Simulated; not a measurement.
What PBE and PBE0 cost for Ti2Cl2

Ti2Cl2 has 4 atoms, and is taken here with a charge of +1 and with spin multiplicity 2. A run at the PBE0-D4/def2-TZVP level (164 basis functions) took 28 s, on 4 threads of an Arm Neoverse V1.

Neighbour distances: Ti–Ti 2.11 Å, Ti–Cl 2.39 Å. Single points, computed with an electronic-structure code. Settings: def2-TZVP (164 functions); unrestricted; no search from other starts. Each run used 4 threads of an Arm Neoverse V1.

Method     Energy (hartree)  Wall time  Notes
PBE-D4     −2618.38903       5.5 s      started from an earlier run
r²SCAN-D4  −2619.06548       34 s       started from an earlier run
PBE0-D4    −2618.46865       28 s

No ratio to PBE-D4 is drawn for r²SCAN-D4 or PBE0-D4, because of different settings or a start from an earlier run. ⟨S²⟩ of the unrestricted determinant reaches 1.44, against 0.75 for a pure spin state.

The PBE0-D4 run was launched with:
    dft run in.yaml --threads 4 --pin off --events-out ev --progress --plain --max-ram 4787MiB

Each time is the wall time of a single run on a shared host, where other jobs can slow it. The program was a development build of December 2026, and later builds may differ in speed. The results hold for the settings shown, and need not be converged.
